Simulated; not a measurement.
# What PBEsol and r²SCAN cost for MgCd7Te8

The system is a periodic cell of composition MgCd7Te8. A run at the r²SCAN level (64 atoms, 1×1×1 shifted k mesh) finished in 27 s, on one NVIDIA H100 GPU and 11 threads of an AMD EPYC 7R13 (Zen 3).

Cell: 64 atoms, edges of 12.962 Å, angles of 90°, 34.03 Å³ per atom. Single point with forces, populations and analysis of states, computed with an electronic-structure code. Settings: plane waves to 500 eV with PAW; a 1×1×1 shifted k mesh; no spin polarisation; symmetry off. r²SCAN took 27 s on one NVIDIA H100 GPU and 11 threads of an AMD EPYC 7R13 (Zen 3). Result: gap 2.36 eV, largest force 0.144 eV/Å.

Starting cell: 64 atoms, space group P1, edges of 12.966 Å, angles of 90°, 34.06 Å³ per atom. Relaxation of the atoms and part of the cell, run with an electronic-structure code. Further output: populations. Settings: plane waves to 420 eV with PAW; a 1×1×1 shifted k mesh; no spin polarisation; symmetry off. PBEsol took 30 s on one NVIDIA H100 GPU and 11 threads of an AMD EPYC 7R13 (Zen 3). Result: relaxed volume 34.03 Å³/atom, gap 1.83 eV.

The r²SCAN run was launched with `dft run in.yaml --threads 11 --pin off --max-ram 161500MiB --runs-dir r --events-out ev --progress --plain --backend cuda --devices 0, --max-vram 75GiB`.

Each time is the wall time of a single run on a host shared with other jobs, which makes it rough. Other jobs may have used the GPU too. The program was a development build of December 2026, and later builds may differ in speed. Gaps are read on the k mesh, which can miss the band edges. Results belong to these settings; their convergence is not shown here.
